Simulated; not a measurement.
What BLYP and CCSD(T) cost for CH8B2Si

CH8B2Si (SMILES BC(B)[SiH3]) has 12 atoms, and is taken here as neutral and with spin multiplicity 1. A run at the CCSD(T)/def2-TZVPP level (247 basis functions) finished in 2.1 min, on 2 threads of an AMD EPYC 9R45 (Zen 5).

Neighbour distances include: Si–C 1.91 Å, B–C 1.53 to 1.54 Å, Si–H 1.48 to 1.49 Å, C–H 1.09 Å. Single points, computed with an electronic-structure code. Each run used 2 threads of an AMD EPYC 9R45 (Zen 5).

Method     Basis                       Energy (hartree)  Correlation energy (hartree)  HOMO–LUMO gap (eV)  Dipole (D)  Wall time  Notes
BLYP-D4    def2-TZVPP (247 functions)  −382.06009        –                             5.36                –           1.6 s
revPBE-D4  def2-TZVPP (247 functions)  −382.04505        –                             5.35                –           1.4 s
B97M-V     def2-TZVPP (247 functions)  −382.06223        –                             5.92                –           4.9 s
r²SCAN-D4  def2-TZVPP (247 functions)  −382.02100        –                             5.95                1.01        2.8 s      also forces
HSE06-D4   def2-TZVPP (247 functions)  −381.85111        –                             6.78                –           3.6 s
LC-ωPBE    def2-TZVPP (247 functions)  −381.95328        –                             12.56               –           1.9 s
PBE0-D4    def2-TZVPP (247 functions)  −381.86549        –                             7.57                –           1.6 s
B2PLYP     def2-TZVPP (247 functions)  −381.89100        –                             –                   –           3.3 s      8 frozen orbitals
MP2        def2-QZVPP (481 functions)  −381.39730        −0.54563                      –                   –           13 s       8 frozen orbitals
RPA@PBE    def2-TZVPP (247 functions)  −381.75743        −0.96611                      –                   –           2.8 s      8 frozen orbitals
CCSD(T)    def2-TZVPP (247 functions)  −381.43060        −0.59263                      –                   –           2.1 min    8 frozen orbitals

On like hardware and at like settings, B2PLYP/def2-TZVPP took about 2.0 times as long as BLYP-D4/def2-TZVPP, RPA@PBE/def2-TZVPP about 1.7 times and CCSD(T)/def2-TZVPP about 80 times. No ratio to BLYP-D4/def2-TZVPP is drawn for r²SCAN-D4/def2-TZVPP, HSE06-D4/def2-TZVPP or MP2/def2-QZVPP, because of different settings or possibly different loads on the hosts.

The CCSD(T)/def2-TZVPP run was launched with:
    dft run in.yaml --threads 2 --pin off --events-out ev --progress --plain --max-ram 4352MiB

Each time is the wall time of a single run on a host shared with other jobs, which makes it rough. The times of the program are those of a development build of December 2026. Unless noted, its times include a search for a lower state from other starts. Results belong to these settings; their convergence is not shown here.
